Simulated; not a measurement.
# Timings for C5H8OS: r²SCAN, CCSD(T) and more

C5H8OS (SMILES O=CC1CCC1S) has 15 atoms, and is taken here as neutral and with spin multiplicity 1. A run at the CCSD(T)/def2-SVP level (142 basis functions) needed 52 s, on 2 threads of an Arm Neoverse V2. Every run below took under a minute.

Neighbour distances include: C–S 1.80 Å, C–O 1.20 Å, C–C 1.50 to 1.56 Å, S–H 1.35 Å. Single points, run with an electronic-structure code. Hardware for each run: 2 threads of an Arm Neoverse V2.

| Method | Basis | Energy (hartree) | Correlation energy (hartree) | Wall time | Notes |
| --- | --- | --- | --- | --- | --- |
| MP2 | def2-TZVPP (340 functions) | −667.70059 | −1.23517 | 17 s | 11 frozen orbitals |
| CCSD(T) | def2-SVP (142 functions) | −667.12098 | −1.09713 | 52 s | 11 frozen orbitals |

No cost ratio is given, since the runs differ in settings.

Another geometry was used too. Neighbour distances include: C–S 1.81 Å, C–O 1.20 Å, C–C 1.50 to 1.55 Å, S–H 1.33 Å. Single point, run with an electronic-structure code. Settings: def2-SVP (142 functions); no search from other starts. r²SCAN-D4 took 3.9 s on 2 threads of an Arm Neoverse V2. Result: energy −668.21493 hartree, HOMO–LUMO gap 4.17 eV.

The CCSD(T)/def2-SVP run was launched with `dft run input.yaml --threads 2 --pin off --max-ram 5220MiB --events-out events.jsonl --progress --plain --runs-dir runs`.

Times are wall-clock times, each measured once on a shared host, where other jobs can slow it. The times of the program are those of a development build of December 2026. Unless noted, its times include a search for a lower state from other starts. The results hold for the settings shown, and need not be converged.
